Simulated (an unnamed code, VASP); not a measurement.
# The cost of calculations on HgS

The system is a crystal of composition HgS. A relaxation of cell and atoms at the B3LYP level (2 atoms, 4×4×4 k mesh) finished in 26 s in the unnamed code, on 2 threads of an Arm Neoverse V2.

Starting cell: 2 atoms, space group F-43m, edges of 4.138 Å, angles of 60°, 25.05 Å³ per atom. Relaxations of cell and atoms, computed with the unnamed code. Settings: no spin polarisation.

| Method | Basis | k mesh | Relaxed volume (Å³/atom) | Gap (eV) | Wall time | Hardware | Notes |
| --- | --- | --- | --- | --- | --- | --- | --- |
| BLYP-D4 | PAW, 420 eV | 8×8×8 | 26.69 | none | 8.3 s | 2 threads, Intel Xeon at 2.5 GHz (Skylake/Cascade Lake) |  |
| PBE-D4 | PAW, 420 eV | 8×8×8 | 25.87 | none | 7.3 s | 2 threads, Intel Xeon at 2.5 GHz (Skylake/Cascade Lake) |  |
| r²SCAN | PAW, 500 eV | 12×12×12 | 26.04 | none | 56 s | 1 thread, Arm Neoverse V1 | also fields on a grid |
| HF | PAW, 420 eV | 4×4×4 | 27.88 | 6.39 | 79 s | 2 threads, Intel Xeon at 2.7 GHz |  |
| B3LYP | PAW, 420 eV | 4×4×4 | 27.61 | 0.51 | 26 s | 2 threads, Arm Neoverse V2 | also fields on a grid |
| HSE06 | PAW, 420 eV | 4×4×4 | 26.05 | 0.39 | 2.5 min | 2 threads, Intel Xeon at 2.5 GHz (Skylake/Cascade Lake) | also fields on a grid |
| PBE0 | PAW, 420 eV | 4×4×4 | 26.00 | 1.05 | 70 s | 2 threads, Intel Xeon at 2.5 GHz (Skylake/Cascade Lake) | also fields on a grid |

No ratio to PBE-D4 is drawn for the higher levels, since the runs differ in hardware or settings.

The cell is the same as at the start above. Single points, run with VASP 6.6.1. Settings: no spin polarisation.

| Method | Basis | k mesh | Gap (eV) | Pressure (GPa) | Notes |
| --- | --- | --- | --- | --- | --- |
| PBE | PAW (Hg, S), 520 eV | 8×8×8 | none | 4.6 |  |
| r²SCAN | PAW (Hg, S), 520 eV | 8×8×8 | none | 2.8 | also bands on a path |
| HF | PAW (Hg, S), 520 eV | 4×4×4 | 6.68 | 7.6 | also bands on a path |
| PBE0 | PAW (Hg, S), 400 eV | 6×6×6 | 1.06 | 2.5 | also fields on a grid |

Another cell: 2 atoms, space group F-43m, edges of 4.156 Å, angles of 60°, 25.37 Å³ per atom. Single points with forces, bands on a path and populations, run with the unnamed code. Settings: a 7×7×7 k mesh; no spin polarisation. Hardware for each run: one NVIDIA GB200 GPU and 8 threads of an Arm Neoverse V2.

| Method | Basis | Gap (eV) | Wall time | Notes |
| --- | --- | --- | --- | --- |
| PBEsol | PAW, 420 eV | none | 1.7 s | also stress |
| r²SCAN | PAW, 500 eV | none | 1.7 s |  |
| HSE06 | PAW, 420 eV | 0.40 | 21 s |  |

No ratio to PBEsol is drawn for r²SCAN or HSE06, since the runs differ in settings. HSE06 gives a gap of 0.40 eV where PBEsol gives none.

The B3LYP run was launched with `dft run input.yaml --threads 2 --pin off --max-ram 5632MiB --backend cpu --events-out ev --progress --plain --runs-dir out`.

Times are wall-clock times, each measured once on a host shared with other jobs, which makes it rough. Other jobs may have used the GPU too. The times of the unnamed code are those of a development build of December 2026. Gaps are read on the k mesh, which can miss the band edges. Results belong to these settings; their convergence is not shown here.
